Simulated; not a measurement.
# Timings for C5H8BFSi: r²SCAN, CCSD(T) and more

C5H8BFSi (SMILES BC1=C([SiH3])CC=C1F) has 16 atoms, and is taken here as neutral and with spin multiplicity 1. A run at the CCSD(T)/def2-SVP level (156 basis functions) needed 48 s, on 4 threads of an Arm Neoverse V1. Every run below took under a minute.

Neighbour distances include: Si–C 1.89 Å, C–F 1.33 Å, C–C 1.35 to 1.51 Å, B–C 1.54 Å. Single points, run with an electronic-structure code. Each one ran with 4 threads of an Arm Neoverse V1.

| Method | Basis | Energy (hartree) | Correlation energy (hartree) | Wall time | Notes |
| --- | --- | --- | --- | --- | --- |
| MP2 | def2-TZVPP (371 functions) | −608.38873 | −1.26017 | 15 s | 12 frozen orbitals |
| CCSD(T) | def2-SVP (156 functions) | −607.78918 | −1.12469 | 48 s | 12 frozen orbitals |

No ratio is drawn from the two times, since the runs differ in settings.

Another geometry was used too. Neighbour distances include: Si–C 1.88 Å, C–F 1.34 Å, C–C 1.34 to 1.50 Å, B–C 1.53 Å. Single point, computed with an electronic-structure code. Settings: def2-SVP (156 functions); no search from other starts. r²SCAN-D4 took 2.5 s on 4 threads of an Arm Neoverse V1. Result: energy −608.93434 hartree.

The CCSD(T)/def2-SVP run was launched with `dft run input.yaml --threads 4 --pin off --max-ram 7830MiB --events-out events.jsonl --progress --plain --runs-dir runs`.

Each time is the wall time of a single run on a host shared with other jobs, which makes it rough. The program was a development build of December 2026, and later builds may differ in speed. Unless noted, its times include a search for a lower state from other starts. Results belong to these settings; their convergence is not shown here.
